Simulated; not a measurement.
# What MP2 and CCSD(T) cost for C3H8ClGa

C3H8ClGa has 13 atoms, and is taken here as neutral and with spin multiplicity 1. A run at the CCSD(T)/def2-SVP level (132 basis functions) needed 26 s, on 2 threads of an Intel Xeon Platinum 8259CL (Cascade Lake).

Neighbour distances: Ga–Cl 2.78 Å, Ga–C 1.98 to 2.01 Å, C–Cl 1.85 Å, C–H 1.11 Å. Single points, run with an electronic-structure code. Hardware for each run: 2 threads of an Intel Xeon Platinum 8259CL (Cascade Lake).

| Method | Basis | Energy (hartree) | Correlation energy (hartree) | Wall time | Notes |
| --- | --- | --- | --- | --- | --- |
| MP2 | def2-TZVPP (295 functions) | −2502.02191 | −0.95773 | 13 s | 17 frozen orbitals |
| CCSD(T) | def2-SVP (132 functions) | −2501.38659 | −0.85980 | 26 s | 17 frozen orbitals |

No cost ratio is given, since the runs differ in settings.

The CCSD(T)/def2-SVP run was launched with `dft run input.yaml --threads 2 --pin off --max-ram 5220MiB --events-out events.jsonl --progress --plain --runs-dir runs`.

Each time is the wall time of a single run on a shared host, where other jobs can slow it. The times of the program are those of a development build of December 2026. Unless noted, its times include a search for a lower state from other starts. The results hold for the settings shown, and need not be converged.
